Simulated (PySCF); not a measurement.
# The cost of calculations on B2H3SF

B2H3SF (SMILES BSBF) has 7 atoms, and is taken here as neutral and with spin multiplicity 1. An NMR calculation at the B3LYP/pcSseg-2 level (193 basis functions) finished in 7.3 s in PySCF, on 1 thread of an Intel Xeon 6975P-C (Granite Rapids). Every run below took under a minute.

Neighbour distances: B–S 1.79 to 1.82 Å, B–F 1.31 Å, B–H 1.20 Å. NMR calculations, run with PySCF 2.14.0 (with in-house routines). Settings: pcSseg-2 (193 functions); density fitting. Hardware for each run: 1 thread of an Intel Xeon 6975P-C (Granite Rapids).
- KT2: 11 s; mean H shielding 24.05 ppm, HOMO–LUMO gap 4.74 eV
- PBE: 10 s; mean H shielding 23.83 ppm, HOMO–LUMO gap 4.62 eV
- B3LYP: 7.3 s; mean H shielding 24.31 ppm, HOMO–LUMO gap 6.50 eV
- PBE0: 7.5 s; mean H shielding 24.05 ppm, HOMO–LUMO gap 6.90 eV
- ωB97X-D: 9.1 s; mean H shielding 24.31 ppm, HOMO–LUMO gap 10.64 eV

With matching settings and hardware, PBE0 took about 0.74 times as long as PBE. A ratio under one can come from fewer iterations or a quieter host.

Times are wall-clock times, each measured once on a shared host, where other jobs can slow it. Results belong to these settings; their convergence is not shown here.
